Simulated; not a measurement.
# What PBE and CCSD(T) cost for La4

La4 has 4 atoms, and is taken here with a charge of +1 and with spin multiplicity 2. A run at the CCSD(T)/def2-SVP level (128 basis functions) needed 3.5 min, on 4 threads of an Arm Neoverse V2, building on an earlier run. Every run below took under five minutes.

Neighbour distances: La–La 3.37 to 3.59 Å. Single points, computed with an electronic-structure code. Settings: unrestricted; no search from other starts; core potential; started from an earlier run. Hardware for each run: 4 threads of an Arm Neoverse V2.

| Method | Basis | Energy (hartree) | Correlation energy (hartree) | Wall time | Notes |
| --- | --- | --- | --- | --- | --- |
| PBE-D4 | def2-TZVP (160 functions) | −126.10465 | – | 1.7 min |  |
| B97M-V | def2-TZVP (160 functions) | −126.03011 | – | 3.0 min |  |
| r²SCAN-D4 | def2-TZVP (160 functions) | −126.07273 | – | 58 s |  |
| BHLYP-D4 | def2-TZVP (160 functions) | −125.63827 | – | 33 s |  |
| PBE0-D4 | def2-TZVP (160 functions) | −125.99933 | – | 44 s | also forces |
| r²SCANh-D4 | def2-TZVP (160 functions) | −126.02240 | – | 59 s |  |
| PBE-QIDH | def2-TZVP (160 functions) | −125.67758 | – | 40 s | no frozen orbitals |
| MP2 | def2-TZVP (160 functions) | −125.10162 | −0.79975 | 6.5 s | no frozen orbitals |
| RPA@PBE | def2-TZVP (160 functions) | −125.51134 | −1.30137 | 2.3 min | no frozen orbitals |
| CCSD(T) | def2-SVP (128 functions) | −124.99652 | −0.72543 | 3.5 min | no frozen orbitals |

No ratio to PBE-D4/def2-TZVP is drawn for the higher levels, because of different settings or a start from an earlier run. ⟨S²⟩ of the unrestricted determinant reaches 4.63, against 0.75 for a pure spin state. The T1 diagnostic reaches 0.076, so coupled cluster is less dependable here than usual.

The CCSD(T)/def2-SVP run was launched with `dft run in.yaml --threads 4 --pin off --events-out ev --progress --plain --max-ram 3916MiB`.

Each time is the wall time of a single run on a shared host, where other jobs can slow it. The program was a development build of December 2026, and later builds may differ in speed. The results hold for the settings shown, and need not be converged.
